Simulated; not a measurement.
# BeI2 at 4 levels of theory: results, times and hardware

The system is a crystal of composition BeI2. A run at the HSE06 level (6 atoms, 4×4×4 k mesh) took 1.7 min, on one NVIDIA H100 GPU and 2 threads of an AMD EPYC 7R13 (Zen 3). Every run below took under five minutes.

Cell: 6 atoms, space group Ibam, edges of 7.076 Å, angles of 129.9°, 73.6° and 129.8°, 33.96 Å³ per atom. Single points with forces and stress, run with an electronic-structure code. Settings: no spin polarisation.
- PBE (plane waves to 420 eV with PAW; 6×6×6 mesh; also bands on a path): 18 s on 2 threads of an AMD EPYC 7R13 (Zen 3); gap 3.84 eV, pressure 0.9 GPa, largest force 0.083 eV/Å
- r²SCAN (plane waves to 500 eV with PAW; 4×4×4 mesh; also fields on a grid): 7.2 s on 4 threads of an Arm Neoverse V2; gap 4.28 eV, pressure 0.6 GPa, largest force 0.043 eV/Å
- HSE06 (plane waves to 420 eV with PAW; 4×4×4 mesh; also bands on a path): 1.7 min on one NVIDIA H100 GPU and 2 threads of an AMD EPYC 7R13 (Zen 3); gap 4.80 eV, pressure 0.4 GPa, largest force 0.228 eV/Å
- PBE0 (plane waves to 420 eV with PAW; 4×4×4 mesh; also bands on a path): 2.6 min on one NVIDIA H100 GPU and 2 threads of an AMD EPYC 7R13 (Zen 3); gap 5.52 eV, pressure 0.4 GPa, largest force 0.220 eV/Å

No ratio to PBE is drawn for r²SCAN, HSE06 or PBE0, since the runs differ in hardware and settings.

Starting cell: 6 atoms, space group Ibam, edges of 7.085 Å, angles of 129.7°, 74° and 129.6°, 34.29 Å³ per atom. Relaxations of cell and atoms, run with an electronic-structure code. Settings: a 6×6×6 k mesh; no spin polarisation.
- PBE (plane waves to 420 eV with PAW): 3.0 min on 1 thread of an Intel Xeon 6975P-C (Granite Rapids); relaxed volume 45.50 Å³/atom, gap 4.23 eV
- r²SCAN (plane waves to 500 eV with PAW (an earlier set)): 45 s on 2 threads of an AMD EPYC 9R45 (Zen 5); relaxed volume 37.38 Å³/atom, gap 4.46 eV

No cost ratio is given, since the runs differ in hardware and settings.

The r²SCAN (relaxation) run was launched with `dft run input.yaml --threads 2 --pin off --max-ram 5632MiB --backend cpu --events-out ev --progress --plain --runs-dir out`.

Times are wall-clock times, each measured once on a host shared with other jobs, which makes it rough. Other jobs may have used the GPU too. The program was a development build of December 2026, and later builds may differ in speed. Gaps are read on the k mesh, which can miss the band edges. The results hold for the settings shown, and need not be converged.
